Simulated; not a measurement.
# The cost of calculations on WH4OBrF3

WH4OBrF3 has 10 atoms, and is taken here as neutral and with spin multiplicity 1. A geometry optimisation at the B3LYP-D4/def2-SVP level (140 basis functions) finished in 31 s, on 4 threads of an Arm Neoverse V2. Every run below took under a minute.

Neighbour distances at the start include: W–F 1.87 to 1.89 Å, W–O 1.93 Å, W–H 1.69 Å, Br–H 1.50 Å. No bond of normal length joins WH3OF3 and HBr, which come within 2.21 Å. Geometry optimisation, run with an electronic-structure code. Settings: def2-SVP (140 functions); core potential. B3LYP-D4 took 31 s on 4 threads of an Arm Neoverse V2. Result: energy −3017.98955 hartree, dipole 2.04 D.

Neighbour distances at the start include: W–F 1.87 to 1.88 Å, W–O 1.85 Å, W–H 1.68 Å, Br–H 1.50 Å. No bond of normal length joins WH3OF3 and HBr, which come within 2.12 Å. Geometry optimisation, computed with an electronic-structure code. Settings: def2-SVP (140 functions); core potential. PBE0-D4 took 55 s on 4 threads of an Arm Neoverse V1. Result: energy −3017.24456 hartree, dipole 3.58 D.

The B3LYP-D4 run was launched with `dft run input.yaml --threads 4 --pin off --max-ram 5120MiB --backend cpu --events-out ev --progress --plain --runs-dir out`.

Times are wall-clock times, each measured once on a shared host, where other jobs can slow it. The program was a development build of December 2026, and later builds may differ in speed. Unless noted, its times include a search for a lower state from other starts. Results belong to these settings; their convergence is not shown here.
